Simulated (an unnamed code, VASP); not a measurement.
# How long does PBE0 take for LaIr2B2?

The system is a crystal of composition LaIr2B2. A run at the PBE0 level (10 atoms, 2×2×2 k mesh) took 23 min in VASP, with 1 MPI rank on an AMD EPYC 7R13 (Zen 3).

Cell: 10 atoms, space group Fddd, edges of 5.678, 5.678 and 6.253 Å, angles of 105.3°, 105.3° and 114.7°, 15.97 Å³ per atom. Single point with forces and stress, computed with VASP 6.6.1. Settings: plane waves to 420 eV with PAW (B, Ir, La); a 2×2×2 k mesh; no spin polarisation. PBE0 (PRECFOCK = Fast) took 23 min with 1 MPI rank on an AMD EPYC 7R13 (Zen 3). Result: no gap, pressure −9.2 GPa, largest force 0.246 eV/Å.

The time of PBE0 includes a first step with PBE, which took 82 s.

Another cell: 10 atoms, space group Fddd, edges of 5.614, 5.614 and 6.277 Å, angles of 104.7°, 104.7° and 115.7°, 15.68 Å³ per atom. Single point with forces and stress, computed with the unnamed code. Settings: plane waves to 500 eV with PAW; a 4×4×4 k mesh; no spin polarisation; r²SCAN. Result: no gap, pressure −4.8 GPa, largest force 0.623 eV/Å.

The forces show that the atoms are well away from equilibrium.

Each step of the PBE0 run was launched with `mpirun -np 1 vasp_std > vasp.out`.

Each time is the wall time of a single run on a shared host, where other jobs can slow it. The unnamed code was a development build of December 2026. The 2×2×2 mesh is coarse, and a denser one would cost more. The results hold for the settings shown, and need not be converged.
